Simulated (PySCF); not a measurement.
The cost of calculations on Si6BiH18

Si6BiH18 has 25 atoms, and is taken here with a charge of −1 and with spin multiplicity 1. A run at the PBE0 level (224 basis functions) finished in 65 s in PySCF, on 4 threads of an Intel Xeon at 2.5 GHz (Skylake/Cascade Lake), building on an earlier run. Every run below took under five minutes.

Neighbour distances: Si–Bi 2.87 Å, Si–H 1.51 Å. Single points with forces, run with PySCF 2.14.0. Settings: Bi def2-SVP with ECP60, Si def2-SVP, H def2-SVP (224 functions); density fitting; started from an earlier run. Hardware for each run: 4 threads of an Intel Xeon at 2.5 GHz (Skylake/Cascade Lake).

Method  Energy (hartree)  HOMO–LUMO gap (eV)  Wall time
TPSS    −1961.90222       0.90                1.8 min
HF      −1956.92000       6.22                24 s
PBE0    −1961.01888       2.03                65 s
TPSSh   −1961.86378       1.39                98 s

No ratio to TPSS is drawn for PBE0 or TPSSh, because of a start from an earlier run.

The PBE0 run was launched with:
    OMP_NUM_THREADS=4 python run.py

Times are wall-clock times, each measured once on a host shared with other jobs, which makes it rough. The results hold for the settings shown, and need not be converged.
